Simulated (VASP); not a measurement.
# LaTl: results and run times by method

The system is a crystal of composition LaTl. A run at the r²SCAN level (4 atoms, 6×6×4 k mesh) needed 6.8 min in VASP, with 1 MPI rank on an Intel Xeon.

Starting cell: 4 atoms, space group P6_3/mmc, edges of 3.734, 3.734 and 10.411 Å, angles of 90°, 90° and 120°, 31.43 Å³ per atom. Relaxation of cell and atoms, computed with VASP 6.6.1. Settings: plane waves to 500 eV with PAW (La, Tl_d); a 6×6×2 k mesh; no spin polarisation. PBEsol took 5.7 min with 1 MPI rank on an Intel Xeon. Result: relaxed volume 30.11 Å³/atom, no gap.

Another cell: 4 atoms, space group P6_3/mmc, edges of 4.100, 4.100 and 9.646 Å, angles of 90°, 90° and 120°, 35.11 Å³ per atom. Single point with forces and stress, run with VASP 6.6.1. Settings: plane waves to 550 eV with PAW (La, Tl_d); a 6×6×4 k mesh; no spin polarisation. r²SCAN took 6.8 min with 1 MPI rank on an Intel Xeon. Result: no gap, pressure −0.1 GPa.

The time of r²SCAN includes a first step with PBE, which took 96 s.

Each step of the r²SCAN run was launched with `mpirun -np 1 vasp_std > vasp.out`.

Each time is the wall time of a single run on a host shared with other jobs, which makes it rough. Results belong to these settings; their convergence is not shown here.
